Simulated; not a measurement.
# How long does CCSD(T) take for CH6ClFSi2?

CH6ClFSi2 (SMILES C[SiH](Cl)[SiH2]F) has 11 atoms, and is taken here as neutral and with spin multiplicity 1. A run at the CCSD(T)/def2-TZVPP level (272 basis functions) took 3.8 min, on 4 threads of an Arm Neoverse V1.

Neighbour distances include: Si–Cl 2.07 Å, Si–Si 2.34 Å, Si–F 1.61 Å, Si–C 1.86 Å. Single points, computed with an electronic-structure code. Each one ran with 4 threads of an Arm Neoverse V1.

| Method | Basis | Energy (hartree) | Correlation energy (hartree) | HOMO–LUMO gap (eV) | Dipole (D) | Wall time | Notes |
| --- | --- | --- | --- | --- | --- | --- | --- |
| LDA | def2-TZVPP (272 functions) | −1176.11011 | – | 4.88 | – | 1.9 s |  |
| BLYP-D4 | def2-TZVPP (272 functions) | −1180.93154 | – | 5.12 | – | 2.8 s |  |
| B97M-V | def2-TZVPP (272 functions) | −1180.66022 | – | 5.59 | – | 13 s |  |
| r²SCAN-D4 | def2-TZVPP (272 functions) | −1180.81370 | – | 5.64 | 1.18 | 6.5 s | also forces |
| HSE06-D4 | def2-TZVPP (272 functions) | −1180.39827 | – | 6.36 | – | 5.5 s |  |
| LC-ωPBE | def2-TZVPP (272 functions) | −1180.57735 | – | 11.94 | – | 3.7 s |  |
| PBE0-D4 | def2-TZVPP (272 functions) | −1180.42655 | – | 7.13 | – | 4.8 s |  |
| PBE-QIDH | def2-TZVPP (272 functions) | −1180.15082 | – | – | – | 7.0 s | 17 frozen orbitals |
| MP2 | def2-QZVPP (504 functions) | −1179.36026 | −0.93286 | – | – | 27 s | 17 frozen orbitals |
| RPA@PBE | def2-TZVPP (272 functions) | −1179.77187 | −1.45012 | – | – | 7.5 s | 17 frozen orbitals |
| CCSD(T) | def2-TZVPP (272 functions) | −1179.33981 | −0.95019 | – | – | 3.8 min | 17 frozen orbitals |

With matching settings and hardware, PBE-QIDH/def2-TZVPP took about 2.5 times as long as BLYP-D4/def2-TZVPP, RPA@PBE/def2-TZVPP about 2.7 times and CCSD(T)/def2-TZVPP about 80 times. No ratio to BLYP-D4/def2-TZVPP is drawn for r²SCAN-D4/def2-TZVPP, HSE06-D4/def2-TZVPP or MP2/def2-QZVPP, because of different settings or possibly different loads on the hosts.

The CCSD(T)/def2-TZVPP run was launched with `dft run in.yaml --threads 4 --pin off --events-out ev --progress --plain --max-ram 10444MiB`.

Each time is the wall time of a single run on a shared host, where other jobs can slow it. The times of the program are those of a development build of December 2026. Unless noted, its times include a search for a lower state from other starts. Results belong to these settings; their convergence is not shown here.
